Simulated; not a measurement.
C3H6BeLi: results and run times by method

C3H6BeLi has 11 atoms, and is taken here as neutral and with spin multiplicity 2. A run at the r²SCAN-D4/def2-SVP level (90 basis functions) took 4.5 s, on 2 threads of an Arm Neoverse V1. Every run below took under ten seconds.

Neighbour distances include: C–C 1.32 to 1.41 Å, Be–C 1.76 to 1.84 Å, Li–C 2.15 to 2.39 Å, Li–Be 2.56 Å. Single points, computed with an electronic-structure code. Settings: unrestricted. Each one ran with 2 threads of an Arm Neoverse V1.

Method     Basis                    Energy (hartree)  Wall time  Notes
r²SCAN-D4  def2-SVP (90 functions)  −139.82664        4.5 s      no search from other starts
HF         STO-3G (31 functions)    −137.30843        0.30 s

No cost ratio is given, since the runs differ in settings. ⟨S²⟩ of the unrestricted determinant reaches 0.92, against 0.75 for a pure spin state.

The r²SCAN-D4/def2-SVP run was launched with:
    dft run input.yaml --threads 2 --pin off --max-ram 4350MiB --events-out events.jsonl --progress --plain --runs-dir runs

Times are wall-clock times, each measured once on a shared host, where other jobs can slow it. The times of the program are those of a development build of December 2026. Unless noted, its times include a search for a lower state from other starts. The results hold for the settings shown, and need not be converged.
